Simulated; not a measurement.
# CH2LiS2: results and run times by method

CH2LiS2 has 6 atoms, and is taken here as neutral and with spin multiplicity 2. A run at the r²SCAN-D4/def2-SVP level (69 basis functions) took 4.5 s, on 1 thread of an Arm Neoverse V1.

Neighbour distances include: S–S 1.98 Å, C–S 1.76 Å, Li–S 2.38 to 2.65 Å, Li–C 2.07 Å. Single points, run with an electronic-structure code. Settings: unrestricted. Each run used 1 thread of an Arm Neoverse V1.

| Method | Basis | Energy (hartree) | Wall time | Notes |
| --- | --- | --- | --- | --- |
| r²SCAN-D4 | def2-SVP (69 functions) | −842.84877 | 4.5 s | no search from other starts |
| HF | STO-3G (30 functions) | −832.25160 | 0.36 s |  |

No ratio is drawn from the two times, since the runs differ in settings.

The r²SCAN-D4/def2-SVP run was launched with `dft run input.yaml --threads 1 --pin off --max-ram 2610MiB --events-out events.jsonl --progress --plain --runs-dir runs`.

Each time is the wall time of a single run on a host shared with other jobs, which makes it rough. The times of the program are those of a development build of December 2026. Unless noted, its times include a search for a lower state from other starts. The results hold for the settings shown, and need not be converged.
